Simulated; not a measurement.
# How long does CCSD(T) take for C2H4BS?

C2H4BS (SMILES BS[C-]=C) has 8 atoms, and is taken here with a charge of −1 and with spin multiplicity 1. A run at the CCSD(T)/def2-TZVPPD level (230 basis functions) finished in 3.4 min, on 2 threads of an Arm Neoverse N1. Every run below took under five minutes.

Neighbour distances include: C–S 1.78 Å, B–S 1.75 Å, C–C 1.34 Å, C–H 1.09 to 1.10 Å. Single points, run with an electronic-structure code. Settings: def2-TZVPPD (230 functions). Hardware for each run: 2 threads of an Arm Neoverse N1.

| Method | Energy (hartree) | Correlation energy (hartree) | HOMO–LUMO gap (eV) | Wall time | Notes |
| --- | --- | --- | --- | --- | --- |
| PBE-D4 | −501.36260 | – | – | 5.0 s |  |
| r²SCAN-D4 | −501.58080 | – | – | 10 s |  |
| B3LYP-D4 | −501.71339 | – | – | 7.0 s |  |
| PBE0-D4 | −501.40165 | – | 3.84 | 6.5 s |  |
| ωB97M-V | −501.59604 | – | – | 22 s |  |
| CCSD(T) | −500.95494 | −0.69618 | – | 3.4 min | 8 frozen orbitals |

With matching settings and hardware, r²SCAN-D4 took about 2.0 times as long as PBE-D4, ωB97M-V about 4.4 times and CCSD(T) about 40 times.

The CCSD(T) run was launched with `dft run in.yaml --threads 2 --pin off --events-out ev --progress --plain --max-ram 4352MiB`.

Each time is the wall time of a single run on a shared host, where other jobs can slow it. The program was a development build of December 2026, and later builds may differ in speed. Unless noted, its times include a search for a lower state from other starts. The results hold for the settings shown, and need not be converged.
